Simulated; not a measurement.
# C3H6Li at 2 levels of theory: results, times and hardware

C3H6Li has 10 atoms, and is taken here with a charge of +1 and with spin multiplicity 1. A run at the r²SCAN-D4/def2-SVP level (81 basis functions) needed 2.1 s, on 1 thread of an Arm Neoverse V1. Every run below took under ten seconds.

Neighbour distances: C–C 1.34 to 1.49 Å, Li–C 2.24 to 2.38 Å, C–H 1.08 to 1.10 Å. Single points, computed with an electronic-structure code. Hardware for each run: 1 thread of an Arm Neoverse V1.

| Method | Basis | Energy (hartree) | Wall time | Notes |
| --- | --- | --- | --- | --- |
| r²SCAN-D4 | def2-SVP (81 functions) | −125.04868 | 2.1 s | no search from other starts |
| HF | STO-3G (26 functions) | −122.86345 | 0.14 s |  |

No cost ratio is given, since the runs differ in settings.

The r²SCAN-D4/def2-SVP run was launched with `dft run input.yaml --threads 1 --pin off --max-ram 2610MiB --events-out events.jsonl --progress --plain --runs-dir runs`.

Times are wall-clock times, each measured once on a host shared with other jobs, which makes it rough. The program was a development build of December 2026, and later builds may differ in speed. Unless noted, its times include a search for a lower state from other starts. The results hold for the settings shown, and need not be converged.
